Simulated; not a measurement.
# CH5SiTe at 2 levels of theory: results, times and hardware

CH5SiTe (SMILES C[TeH]=[SiH+]) has 8 atoms, and is taken here with a charge of +1 and with spin multiplicity 1. A run at the r²SCAN-D4/def2-SVP level (83 basis functions) took 1.1 s, on 2 threads of an Intel Xeon at 2.7 GHz.

Neighbour distances include: Si–Te 2.65 Å, C–Te 2.15 Å, Te–H 1.63 Å, Si–H 1.50 Å. Single points, run with an electronic-structure code. Each one ran with 2 threads of an Intel Xeon at 2.7 GHz.

| Method | Basis | Energy (hartree) | Wall time | Notes |
| --- | --- | --- | --- | --- |
| r²SCAN-D4 | def2-SVP (83 functions) | −598.21194 | 1.1 s | no search from other starts; core potential |
| HF | STO-3G (46 functions) | −6872.83519 | 0.38 s |  |

No cost ratio is given, since the runs differ in settings.

The r²SCAN-D4/def2-SVP run was launched with `dft run input.yaml --threads 2 --pin off --max-ram 4350MiB --events-out events.jsonl --progress --plain --runs-dir runs`.

Each time is the wall time of a single run on a shared host, where other jobs can slow it. The program was a development build of December 2026, and later builds may differ in speed. Unless noted, its times include a search for a lower state from other starts. Results belong to these settings; their convergence is not shown here.
